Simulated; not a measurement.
# The cost of calculations on ZrN2H6O2

ZrN2H6O2 has 11 atoms, and is taken here as neutral and with spin multiplicity 3, which need not be its ground state. A run at the r²SCAN-D4/def2-SVP level (117 basis functions) needed 7.5 s, on 2 threads of an Arm Neoverse V2.

Neighbour distances include: Zr–O 1.90 Å, Zr–N 2.12 to 2.15 Å, Zr–H 1.85 to 2.54 Å, O–H 0.96 to 0.97 Å. Single points, computed with an electronic-structure code. Settings: unrestricted. Hardware for each run: 2 threads of an Arm Neoverse V2.

| Method | Basis | Energy (hartree) | Wall time | Notes |
| --- | --- | --- | --- | --- |
| r²SCAN-D4 | def2-SVP (117 functions) | −310.30519 | 7.5 s | no search from other starts; core potential |
| HF | STO-3G (53 functions) | −3761.96175 | 1.7 s |  |

No ratio is drawn from the two times, since the runs differ in settings.

The r²SCAN-D4/def2-SVP run was launched with `dft run input.yaml --threads 2 --pin off --max-ram 5220MiB --events-out events.jsonl --progress --plain --runs-dir runs`.

Each time is the wall time of a single run on a host shared with other jobs, which makes it rough. The times of the program are those of a development build of December 2026. Unless noted, its times include a search for a lower state from other starts. Results belong to these settings; their convergence is not shown here.
